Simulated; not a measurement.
# The cost of calculations on Nb2Te4

Nb2Te4 has 6 atoms, and is taken here as neutral and with spin multiplicity 1. A run at the MP2/def2-TZVP level (280 basis functions) finished in 23 s, on 4 threads of an AMD EPYC 7B13 (Zen 3), building on an earlier run.

Neighbour distances: Te–Te 2.74 Å, Nb–Te 2.67 to 2.70 Å, Nb–Nb 2.22 Å. Single points, run with an electronic-structure code. Settings: def2-TZVP (280 functions); no search from other starts; core potential; started from an earlier run. Each one ran with 4 threads of an AMD EPYC 7B13 (Zen 3).
- PBE-D4 (also forces): 6.5 s; energy −1186.29512 hartree, HOMO–LUMO gap 0.90 eV, dipole 3.60 D
- r²SCAN-D4: 11 s; energy −1186.71459 hartree, HOMO–LUMO gap 1.05 eV
- HF: 31 s; energy −1180.81218 hartree, HOMO–LUMO gap 6.39 eV
- PBE0-D4: 15 s; energy −1186.25782 hartree, HOMO–LUMO gap 2.19 eV
- r²SCANh-D4: 15 s; energy −1186.62263 hartree, HOMO–LUMO gap 1.54 eV
- MP2 (16 frozen orbitals): 23 s; energy −1183.59789 hartree, correlation energy −2.78565 hartree

No ratio to PBE-D4 is drawn for the higher levels, since the runs differ in settings.

The MP2 run was launched with `dft run in.yaml --threads 4 --pin off --events-out ev --progress --plain --max-ram 4787MiB`.

Times are wall-clock times, each measured once on a shared host, where other jobs can slow it. The times of the program are those of a development build of December 2026. Results belong to these settings; their convergence is not shown here.
